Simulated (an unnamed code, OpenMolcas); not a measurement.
# CHCl2F: HF and PBE0

CHCl2F has 5 atoms, and is taken here with a charge of −1 and with spin multiplicity 2. A run at the PBE0/def2-TZVPD level (178 basis functions) took 33 s in the unnamed code, on 1 thread of an AMD EPYC (Zen 3).

Neighbour distances: C–Cl 1.77 Å, C–F 1.33 Å, C–H 1.10 Å. Single point, run with the unnamed code. Settings: def2-TZVPD (178 functions); unrestricted; no search from other starts. PBE0 took 33 s on 1 thread of an AMD EPYC (Zen 3). Result: energy −1058.55750 hartree.

Another geometry was used too. Neighbour distances: C–Cl 1.76 Å, C–F 1.34 Å, C–H 1.09 Å. Single point with forces, computed with OpenMolcas 26.06. Settings: ANO-R2 (158 functions); unrestricted; DKH2; RICD fitting; HF. Result: energy −1059.81970 hartree.

The highest filled level lies above zero in at least one run, where the extra charge is then held only by the finite basis.

The PBE0/def2-TZVPD run was launched with `dft run input.yaml --threads 1 --pin off --max-ram 2610MiB --events-out events.jsonl --progress --plain --runs-dir runs`.

Times are wall-clock times, each measured once on a shared host, where other jobs can slow it. The times of the unnamed code are those of a development build of December 2026. Results belong to these settings; their convergence is not shown here.
